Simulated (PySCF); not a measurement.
# The cost of calculations on C5H5NSSi

C5H5NSSi (SMILES C#Cc1cnsc1[SiH3]) has 13 atoms, and is taken here as neutral and with spin multiplicity 1. A run at the PBE0/def2-SVP level (145 basis functions) took 8.0 s in PySCF, on 1 thread of an Arm Neoverse V1.

Neighbour distances include: N–S 1.63 Å, C–S 1.72 Å, Si–C 1.88 Å, C–N 1.30 Å. Single point, run with PySCF 2.14.0 (with in-house routines). Settings: def2-SVP (145 functions); density fitting; continuum solvent, acetone. PBE0 took 8.0 s on 1 thread of an Arm Neoverse V1. Result: energy −934.93664 hartree, HOMO–LUMO gap 5.63 eV, dipole 2.56 D.

The geometry is the same as above. NMR calculation, computed with PySCF 2.14.0 (with in-house routines). Settings: pcSseg-1 (175 functions); density fitting; continuum solvent, acetone. KT2 took 17 s on 1 thread of an Arm Neoverse V1. Result: mean C shielding 67.7 ppm, mean H shielding 26.29 ppm, HOMO–LUMO gap 3.81 eV.

Times are wall-clock times, each measured once on a shared host, where other jobs can slow it. Results belong to these settings; their convergence is not shown here.
